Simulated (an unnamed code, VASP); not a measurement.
# TaP: results and run times by method

The system is a crystal of composition TaP. A run at the B3LYP level (2 atoms, 5×5×4 k mesh) took 7.2 s in the unnamed code, on one NVIDIA H100 GPU and 2 threads of an AMD EPYC 7R13 (Zen 3).

Cell: 2 atoms, space group P-6m2, edges of 3.320, 3.320 and 3.312 Å, angles of 90°, 90° and 120°, 15.81 Å³ per atom. Single points with forces and stress, run with the unnamed code. Settings: no spin polarisation.

| Method | Basis | k mesh | Gap (eV) | Pressure (GPa) | Wall time | Hardware | Notes |
| --- | --- | --- | --- | --- | --- | --- | --- |
| PBE | PAW, 420 eV | 6×6×6 | none | 1.9 | 0.89 s | 4 threads, Arm Neoverse N1 |  |
| r²SCAN | PAW, 500 eV | 9×9×8 | none | −0.3 | 15 s | 2 threads, Intel Xeon at 2.5 GHz (Skylake/Cascade Lake) | also bands on a path and band characters |
| HF | PAW, 420 eV | 5×5×4 | none | 9.0 | 17 s | 1 × NVIDIA H100 + 2 threads, AMD EPYC 7R13 (Zen 3) |  |
| B3LYP | PAW, 420 eV | 5×5×4 | none | 6.0 | 7.2 s | 1 × NVIDIA H100 + 2 threads, AMD EPYC 7R13 (Zen 3) |  |
| HSE06 | PAW, 420 eV | 5×5×4 | none | −1.7 | 16 s | 1 × NVIDIA H100 + 2 threads, AMD EPYC 7R13 (Zen 3) | also bands on a path |
| PBE0 | PAW, 420 eV | 5×5×4 | none | −1.9 | 9.4 s | 1 × NVIDIA H100 + 2 threads, AMD EPYC 7R13 (Zen 3) |  |

No ratio to PBE is drawn for the higher levels, since the runs differ in hardware and settings.

The cell is the same as above. Single points with forces and stress, computed with VASP 6.6.1. Settings: no spin polarisation.

| Method | Basis | k mesh | Gap (eV) | Pressure (GPa) | Notes |
| --- | --- | --- | --- | --- | --- |
| PBE | PAW (P, Ta_pv), 520 eV | 6×6×4 | none | 2.1 | also fields on a grid |
| r²SCAN | PAW (P, Ta_pv), 520 eV | 6×6×6 | none | 0.1 |  |
| r²SCAN50 | PAW (P, Ta_pv), 440 eV | 5×5×4 | none | −8.2 |  |

The starting cell is the same as above. Relaxations of cell and atoms, computed with the unnamed code. Settings: plane waves to 420 eV with PAW; no spin polarisation.

| Method | k mesh | Relaxed volume (Å³/atom) | Gap (eV) | Wall time | Hardware |
| --- | --- | --- | --- | --- | --- |
| PBE | 9×9×8 | 15.92 | none | 15 s | 2 threads, Intel Xeon at 2.5 GHz (Skylake/Cascade Lake) |
| PBE0 | 5×5×4 | 15.70 | none | 23 s | 1 × NVIDIA H100 + 2 threads, AMD EPYC 7R13 (Zen 3) |

No cost ratio is given, since the runs differ in hardware and settings.

Starting cell: 2 atoms, space group P-6m2, edges of 3.369, 3.369 and 3.409 Å, angles of 90°, 90° and 120°, 16.75 Å³ per atom. Relaxation of cell and atoms, run with VASP 6.6.1. Settings: plane waves to 600 eV with PAW (P, Ta_pv); a 6×6×6 k mesh; no spin polarisation. r²SCAN result: relaxed volume 15.81 Å³/atom, no gap.

Each step of the r²SCAN (VASP, relaxation) run was launched with `mpirun -np 1 vasp_std > vasp.out`.

Each time is the wall time of a single run on a shared host, where other jobs can slow it. Other jobs may have used the GPU too. The unnamed code was a development build of December 2026, and later builds may differ in speed. The 5×5×4 and 6×6×4 meshes are coarse, and a denser one would cost more. The results hold for the settings shown, and need not be converged.
